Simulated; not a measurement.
# The cost of calculations on GaPNH

GaPNH has 4 atoms, and is taken here as neutral and with spin multiplicity 5, which need not be its ground state. A run at the CCSDT(Q)/cc-pVDZ level (64 basis functions) finished in 4.4 min, on 1 thread of an Arm Neoverse V1. Every run below took under five minutes.

Neighbour distances: Ga–P 2.22 Å, Ga–N 1.72 Å, N–H 1.02 Å. Single points, computed with an electronic-structure code. Hardware for each run: 1 thread of an Arm Neoverse V1.

| Method | Basis | Energy (hartree) | Correlation energy (hartree) | Dipole (D) | Wall time | Notes |
| --- | --- | --- | --- | --- | --- | --- |
| PBE | cc-pVDZ (64 functions) | −2320.80596 | – | – | 12 s | unrestricted |
| revPBE | cc-pVDZ (64 functions) | −2321.10188 | – | – | 11 s | unrestricted |
| r²SCAN | cc-pVDZ (64 functions) | −2321.25743 | – | 0.79 | 39 s | unrestricted; also forces |
| HF | cc-pVDZ (64 functions) | −2318.84956 | – | – | 9.5 s | unrestricted |
| B3LYP | cc-pVDZ (64 functions) | −2321.38621 | – | – | 11 s | unrestricted |
| PBE0 | cc-pVDZ (64 functions) | −2320.87987 | – | 0.69 | 19 s | unrestricted; also forces |
| ωB97M-V | cc-pVDZ (64 functions) | −2321.17575 | – | 0.58 | 64 s | unrestricted; also forces |
| B2PLYP | cc-pVDZ (64 functions) | −2320.71777 | – | – | 14 s | 20 frozen orbitals; unrestricted |
| RPA@PBE | cc-pVDZ (64 functions) | −2319.27037 | −0.46552 | – | 15 s | 20 frozen orbitals; unrestricted |
| FIC-NEVPT4(SD)(6,6) | STO-3G (33 functions) | −2292.23610 | – | – | 10 s | frozen core; restricted open-shell |
| CCSD(T) | cc-pVDZ (64 functions) | −2319.14328 | −0.29372 | – | 58 s | 20 frozen orbitals; unrestricted; also forces |
| CCSDT(Q) | cc-pVDZ (64 functions) | −2319.14561 | −0.29604 | – | 4.4 min | 20 frozen orbitals; unrestricted |

No ratio to PBE/cc-pVDZ is drawn for the higher levels, because of different settings or searches for a lower state. CCSDT(Q)/cc-pVDZ lies 2.33 millihartree below CCSD(T)/cc-pVDZ.

The CCSDT(Q)/cc-pVDZ run was launched with `dft run in.yaml --threads 1 --pin off --events-out ev --progress --plain --max-ram 2393MiB`.

Times are wall-clock times, each measured once on a shared host, where other jobs can slow it. The program was a development build of December 2026, and later builds may differ in speed. Unless noted, its times include a search for a lower state from other starts. The results hold for the settings shown, and need not be converged.
